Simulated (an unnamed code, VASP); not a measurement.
# TiAg2S3 at 2 levels of theory: results, times and hardware

The system is a crystal of composition TiAg2S3. A relaxation of cell and atoms at the r²SCAN+rVV10 level (6 atoms, 6×6×4 k mesh) took 5.3 min in the unnamed code, on 2 threads of an AMD EPYC 7R13 (Zen 3).

Starting cell: 6 atoms, space group P3m1, edges of 4.033, 4.033 and 9.167 Å, angles of 90°, 90° and 120°, 21.52 Å³ per atom. Relaxation of cell and atoms, computed with the unnamed code. Further output: fields on a grid. Settings: plane waves to 500 eV with PAW; a 6×6×4 k mesh; no spin polarisation. r²SCAN+rVV10 took 5.3 min on 2 threads of an AMD EPYC 7R13 (Zen 3). Result: relaxed volume 21.80 Å³/atom, no gap.

The cell is the same as at the start above. Single point with forces and stress, computed with VASP 6.6.1. Settings: plane waves to 520 eV with PAW (Ag, S, Ti_sv); a 6×6×2 k mesh; no spin polarisation; PBEsol. Result: no gap, pressure 0.0 GPa, largest force 0.011 eV/Å.

The r²SCAN+rVV10 run was launched with `dft run input.yaml --threads 2 --pin off --max-ram 29491MiB --backend cpu --events-out ev --progress --plain --runs-dir out`.

Each time is the wall time of a single run on a shared host, where other jobs can slow it. The times of the unnamed code are those of a development build of December 2026. Results belong to these settings; their convergence is not shown here.
